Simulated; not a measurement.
# CaF: results and run times by method

The system is a crystal of composition CaF. A run at the r²SCAN level (4 atoms, 12×12×8 k mesh) needed 79 s, on 1 thread of an AMD EPYC 9R14 (Zen 4).

Cell: 4 atoms, space group P4/nmm, edges of 3.939, 3.939 and 5.702 Å, angles of 90°, 22.12 Å³ per atom. Single points with forces, stress, bands on a path, DOS, Bader charges, populations and fields on a grid, run with an electronic-structure code. Settings: a 12×12×8 k mesh; no spin polarisation. Each one ran with 1 thread of an AMD EPYC 9R14 (Zen 4).

| Method | Basis | Gap (eV) | Pressure (GPa) | Largest force (eV/Å) | Wall time |
| --- | --- | --- | --- | --- | --- |
| PBE | PAW, 420 eV | none | 0.0 | 0.005 | 41 s |
| r²SCAN | PAW, 500 eV | none | −1.3 | 0.237 | 79 s |

No cost ratio is given, since the runs differ in settings.

The r²SCAN run was launched with `dft run input.yaml --threads 1 --pin off --max-ram 2560MiB --backend cpu --events-out ev --progress --plain --runs-dir out`.

Each time is the wall time of a single run on a host shared with other jobs, which makes it rough. The program was a development build of December 2026, and later builds may differ in speed. The results hold for the settings shown, and need not be converged.
